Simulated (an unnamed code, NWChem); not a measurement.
CH6Cl2Si2 at 13 levels of theory: results, times and hardware

CH6Cl2Si2 (SMILES [SiH3]C[SiH](Cl)Cl) has 11 atoms, and is taken here as neutral and with spin multiplicity 1. A run at the CCSD(T)/def2-TZVPP level (283 basis functions) took 4.6 min in the unnamed code, on 4 threads of an Arm Neoverse V1.

Neighbour distances: Si–Cl 2.05 Å, Si–C 1.84 to 1.88 Å, Si–H 1.48 to 1.49 Å, C–H 1.09 to 1.10 Å. Single points, run with the unnamed code. Hardware for each run: 4 threads of an Arm Neoverse V1.

Method     Basis                       Energy (hartree)  Correlation energy (hartree)  HOMO–LUMO gap (eV)  Dipole (D)  Wall time  Notes
BLYP-D4    def2-TZVPP (283 functions)  −1541.25642       –                             6.87                –           3.3 s
revPBE-D4  def2-TZVPP (283 functions)  −1541.00302       –                             6.90                –           3.3 s
B97M-V     def2-TZVPP (283 functions)  −1540.90020       –                             7.53                –           15 s
r²SCAN-D4  def2-TZVPP (283 functions)  −1541.14715       –                             7.51                1.71        7.5 s      also forces
HSE06-D4   def2-TZVPP (283 functions)  −1540.66163       –                             8.27                –           6.5 s
PBE0-D4    def2-TZVPP (283 functions)  −1540.69371       –                             9.05                –           6.0 s
ωB97X-V    def2-TZVPP (283 functions)  −1541.04669       –                             13.42               –           13 s
PBE-QIDH   def2-TZVPP (283 functions)  −1540.34661       –                             –                   –           9.5 s      21 frozen orbitals
MP2        def2-QZVPP (517 functions)  −1539.33027       −0.87094                      –                   –           33 s       21 frozen orbitals
RPA@PBE    def2-TZVPP (283 functions)  −1539.74037       −1.39267                      –                   –           8.0 s      21 frozen orbitals
CCSD(T)    def2-TZVPP (283 functions)  −1539.32263       −0.90877                      –                   –           4.6 min    21 frozen orbitals

With matching settings and hardware, PBE-QIDH/def2-TZVPP took about 2.9 times as long as BLYP-D4/def2-TZVPP, RPA@PBE/def2-TZVPP about 2.4 times and CCSD(T)/def2-TZVPP about 83 times. No ratio to BLYP-D4/def2-TZVPP is drawn for r²SCAN-D4/def2-TZVPP or MP2/def2-QZVPP, since the runs differ in settings.

Neighbour distances: Si–Cl 2.05 Å, Si–C 1.84 to 1.88 Å, Si–H 1.48 to 1.49 Å, C–H 1.09 to 1.10 Å. Single points with forces, computed with NWChem 7.3.0. Each one ran with 1 thread of an Intel Xeon Platinum 8559C (Emerald Rapids).

Method  Basis                   Energy (hartree)  HOMO–LUMO gap (eV)  Dipole (D)  Notes
TPSS    STO-3G (47 functions)   −1524.10186       8.05                3.15
B3LYP   6-31G* (103 functions)  −1541.20684       8.78                2.17        Cartesian functions

The CCSD(T)/def2-TZVPP run was launched with:
    dft run in.yaml --threads 4 --pin off --events-out ev --progress --plain --max-ram 10444MiB

Each time is the wall time of a single run on a host shared with other jobs, which makes it rough. The times of the unnamed code are those of a development build of December 2026. Unless noted, its times include a search for a lower state from other starts. Results belong to these settings; their convergence is not shown here.
